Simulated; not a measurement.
# Timings for LaSi3S3: PBE and r²SCAN

The system is a crystal of composition LaSi3S3. A run at the r²SCAN level (7 atoms, 6×6×6 k mesh) finished in 26 s, on 1 thread of an Arm Neoverse V2. Every run below took under a minute.

Cell: 7 atoms, space group R3m, edges of 5.318 Å, angles of 101.4°, 20.01 Å³ per atom. Single points with forces and stress, run with an electronic-structure code. Settings: a 6×6×6 k mesh; no spin polarisation. Hardware for each run: 1 thread of an Arm Neoverse V2.

| Method | Basis | Gap (eV) | Pressure (GPa) | Largest force (eV/Å) | Wall time |
| --- | --- | --- | --- | --- | --- |
| PBE | PAW, 420 eV | none | 0.1 | 0.011 | 11 s |
| r²SCAN | PAW, 500 eV | none | −0.2 | 0.235 | 26 s |

No cost ratio is given, since the runs differ in settings.

The r²SCAN run was launched with `dft run input.yaml --threads 1 --pin off --max-ram 2560MiB --backend cpu --events-out ev --progress --plain --runs-dir out`.

Times are wall-clock times, each measured once on a shared host, where other jobs can slow it. The times of the program are those of a development build of December 2026. The results hold for the settings shown, and need not be converged.
